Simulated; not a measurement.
# What r²SCAN and CCSD(T) cost for CH5AgSi

CH5AgSi (SMILES C[SiH+][AgH-]) has 8 atoms, and is taken here as neutral and with spin multiplicity 1. A run at the CCSD(T)/def2-TZVP level (138 basis functions) needed 72 s, on 1 thread of an Arm Neoverse V1. Every run below took under five minutes.

Neighbour distances include: Ag–Si 2.46 Å, Si–C 1.92 Å, Ag–H 1.59 Å, Si–H 1.49 Å. Single points, run with an electronic-structure code. Hardware for each run: 1 thread of an Arm Neoverse V1.

| Method | Basis | Energy (hartree) | Wall time | Notes |
| --- | --- | --- | --- | --- |
| r²SCAN-D4 | def2-SVP (88 functions) | −477.37988 | 2.7 s | no search from other starts; core potential |
| HF | STO-3G (46 functions) | −5472.39601 | 0.78 s |  |

No ratio is drawn from the two times, since the runs differ in settings.

Another geometry was used too. Neighbour distances include: Ag–Si 2.39 Å, Si–C 1.89 Å, Ag–H 1.66 Å, Si–H 1.51 Å. Single point, computed with an electronic-structure code. Settings: def2-TZVP (138 functions); core potential. CCSD(T) (6 frozen orbitals) took 72 s on 1 thread of an Arm Neoverse V1. Result: energy −476.59863 hartree, correlation energy −0.82774 hartree.

The CCSD(T)/def2-TZVP run was launched with `dft run input.yaml --threads 1 --pin off --max-ram 2610MiB --events-out events.jsonl --progress --plain --runs-dir runs`.

Each time is the wall time of a single run on a shared host, where other jobs can slow it. The program was a development build of December 2026, and later builds may differ in speed. Unless noted, its times include a search for a lower state from other starts. Results belong to these settings; their convergence is not shown here.
